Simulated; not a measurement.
# The cost of calculations on CHBSn

CHBSn (SMILES B#[C][SnH]) has 4 atoms, and is taken here as neutral and with spin multiplicity 3, which need not be its ground state. A run at the r²SCAN-D4/def2-SVP level (59 basis functions) needed 2.7 s, on 1 thread of an Intel Xeon Platinum 8259CL (Cascade Lake). Every run below took under ten seconds.

Neighbour distances: Sn–C 2.08 Å, B–C 1.37 Å, Sn–H 1.85 Å. Single points, run with an electronic-structure code. Settings: unrestricted. Hardware for each run: 1 thread of an Intel Xeon Platinum 8259CL (Cascade Lake).
- r²SCAN-D4 (def2-SVP, 59 functions; no search from other starts; core potential): 2.7 s; energy −277.63321 hartree
- HF (STO-3G, 38 functions): 5.4 s; energy −6025.40850 hartree

No ratio is drawn from the two times, since the runs differ in settings. ⟨S²⟩ of the unrestricted determinant reaches 2.32, against 2.00 for a pure spin state.

The r²SCAN-D4/def2-SVP run was launched with `dft run input.yaml --threads 1 --pin off --max-ram 2610MiB --events-out events.jsonl --progress --plain --runs-dir runs`.

Times are wall-clock times, each measured once on a shared host, where other jobs can slow it. The program was a development build of December 2026, and later builds may differ in speed. Unless noted, its times include a search for a lower state from other starts. Results belong to these settings; their convergence is not shown here.
